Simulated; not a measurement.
# How long does CCSD(T) take for SiHOCl2?

SiHOCl2 has 5 atoms, and is taken here with a charge of +1 and with spin multiplicity 1. A run at the CCSD(T)/def2-TZVPP level (171 basis functions) needed 25 s, on 2 threads of an Arm Neoverse V2.

Neighbour distances: Si–Cl 1.97 to 1.98 Å, Si–O 1.58 Å, O–H 0.97 Å. Single points, run with an electronic-structure code. Settings: def2-TZVP (148 functions). Each one ran with 1 thread of an AMD EPYC 9R45 (Zen 5).

| Method | Energy (hartree) | Correlation energy (hartree) | Wall time | Notes |
| --- | --- | --- | --- | --- |
| PBE | −1285.02283 | – | 1.3 s |  |
| SVWN5 | −1280.98201 | – | 0.72 s |  |
| r²SCAN | −1285.50210 | – | 2.6 s |  |
| HF | −1283.30465 | – | 0.86 s |  |
| B3LYP | −1285.66582 | – | 1.9 s |  |
| PBE0-D4 | −1285.12236 | – | 1.5 s |  |
| ωB97M-V | −1285.54421 | – | 5.7 s |  |
| B2PLYP | −1285.19684 | – | 3.0 s | 16 frozen orbitals |
| MP2 | −1283.99821 | −0.69354 | 1.6 s | 16 frozen orbitals |

With matching settings and hardware, ωB97M-V took about 4.3 times as long as PBE, B2PLYP about 2.2 times and MP2 about 1.2 times.

Another geometry was used too. Neighbour distances: Si–Cl 1.94 to 1.95 Å, Si–O 1.57 Å, O–H 0.97 Å. Single points, computed with an electronic-structure code. Settings: def2-TZVPP (171 functions). Hardware for each run: 2 threads of an Arm Neoverse V2.

| Method | Energy (hartree) | Correlation energy (hartree) | Wall time | Notes |
| --- | --- | --- | --- | --- |
| PBE-D4 | −1285.02939 | – | 1.5 s |  |
| CCSD(T) | −1284.07748 | −0.76836 | 25 s | 16 frozen orbitals |

With matching settings and hardware, CCSD(T) took about 16 times as long as PBE-D4.

The CCSD(T)/def2-TZVPP run was launched with `dft run in.yaml --threads 2 --pin off --events-out ev --progress --plain --max-ram 4352MiB`.

Each time is the wall time of a single run on a host shared with other jobs, which makes it rough. The program was a development build of December 2026, and later builds may differ in speed. Unless noted, its times include a search for a lower state from other starts. The results hold for the settings shown, and need not be converged.
